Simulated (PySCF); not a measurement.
# How long does r²SCAN take for C3H3LuO2?

C3H3LuO2 has 9 atoms, and is taken here with a charge of +2 and with spin multiplicity 1. A run at the r²SCAN level (166 basis functions) took 38 s in PySCF, on 4 threads of an Intel Xeon at 2.5 GHz (Skylake/Cascade Lake), building on an earlier run. Every run below took under a minute.

Neighbour distances include: Lu–O 1.97 Å, Lu–C 3.04 Å, C–O 1.31 Å, C–C 1.39 Å. Single points with forces, run with PySCF 2.14.0. Settings: Lu def2-SVP with ECP28, O def2-SVP, C def2-SVP, H def2-SVP (166 functions); density fitting; started from an earlier run. Hardware for each run: 4 threads of an Intel Xeon at 2.5 GHz (Skylake/Cascade Lake).

| Method | Energy (hartree) | HOMO–LUMO gap (eV) | Wall time |
| --- | --- | --- | --- |
| revPBE | −1502.30310 | 2.68 | 26 s |
| r²SCAN | −1501.24859 | 3.19 | 38 s |

No ratio is drawn from the two times, because of a start from an earlier run.

The r²SCAN run was launched with `OMP_NUM_THREADS=4 python run.py`.

Each time is the wall time of a single run on a host shared with other jobs, which makes it rough. The results hold for the settings shown, and need not be converged.
